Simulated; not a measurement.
# The cost of calculations on C5H5BrClF

C5H5BrClF (SMILES FC=CC=C(Cl)CBr) has 13 atoms, and is taken here as neutral and with spin multiplicity 1. A run at the CCSD(T)/def2-SVP level (159 basis functions) finished in 69 s, on 4 threads of an Arm Neoverse V1.

Neighbour distances include: C–Br 1.99 Å, C–Cl 1.75 Å, C–F 1.34 Å, C–C 1.34 to 1.48 Å. Single points, run with an electronic-structure code. Each one ran with 4 threads of an Arm Neoverse V1.

| Method | Basis | Energy (hartree) | Correlation energy (hartree) | Wall time | Notes |
| --- | --- | --- | --- | --- | --- |
| MP2 | def2-TZVPP (346 functions) | −3325.20327 | −1.51667 | 15 s | 20 frozen orbitals |
| CCSD(T) | def2-SVP (159 functions) | −3324.17808 | −1.30534 | 69 s | 20 frozen orbitals |

No cost ratio is given, since the runs differ in settings.

Another geometry was used too. Neighbour distances include: C–Br 1.98 Å, C–Cl 1.73 Å, C–F 1.34 Å, C–C 1.33 to 1.48 Å. Single point, run with an electronic-structure code. Settings: def2-SVP (159 functions); no search from other starts. r²SCAN-D4 took 2.5 s on 4 threads of an Arm Neoverse V1. Result: energy −3326.83337 hartree.

The CCSD(T)/def2-SVP run was launched with `dft run input.yaml --threads 4 --pin off --max-ram 7830MiB --events-out events.jsonl --progress --plain --runs-dir runs`.

Each time is the wall time of a single run on a shared host, where other jobs can slow it. The times of the program are those of a development build of December 2026. Unless noted, its times include a search for a lower state from other starts. The results hold for the settings shown, and need not be converged.
